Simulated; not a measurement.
# Ga4Sb3N at 3 levels of theory: results, times and hardware

The system is a crystal of composition Ga4Sb3N. A run at the HSE06 level (8 atoms, 4×4×4 k mesh) finished in 4.3 min, on 4 threads of an Arm Neoverse V2. Every run below took under five minutes.

Cell: 8 atoms, space group I-42m, edges of 6.913 Å, angles of 130.7°, 130.7° and 72.2°, 23.18 Å³ per atom. Single points with forces, stress and bands on a path, computed with an electronic-structure code. Settings: no spin polarisation. Each run used 4 threads of an Arm Neoverse V2.
- PBE (plane waves to 420 eV with PAW; 6×6×6 mesh): 20 s; no gap, pressure 2.4 GPa, largest force 0.021 eV/Å
- r²SCAN (plane waves to 500 eV with PAW; 6×6×6 mesh): 21 s; no gap, pressure 0.0 GPa, largest force 0.001 eV/Å
- HSE06 (plane waves to 420 eV with PAW; 4×4×4 mesh; also fields on a grid): 4.3 min; gap 0.35 eV, pressure −0.2 GPa, largest force 0.023 eV/Å

No ratio to PBE is drawn for r²SCAN or HSE06, since the runs differ in settings.

Starting cell: 8 atoms, space group I-42m, edges of 6.992 Å, angles of 130.6°, 130.6° and 72.4°, 24.04 Å³ per atom. Relaxation of cell and atoms, run with an electronic-structure code. Settings: plane waves to 500 eV with PAW; a 6×6×6 k mesh; no spin polarisation. r²SCAN took 86 s on 4 threads of an Arm Neoverse V2. Result: relaxed volume 23.18 Å³/atom, no gap.

The HSE06 run was launched with `dft run input.yaml --threads 4 --pin off --max-ram 6451MiB --backend cpu --events-out ev --progress --plain --runs-dir out`.

Times are wall-clock times, each measured once on a host shared with other jobs, which makes it rough. The times of the program are those of a development build of December 2026. Gaps are read on the k mesh, which can miss the band edges. Results belong to these settings; their convergence is not shown here.
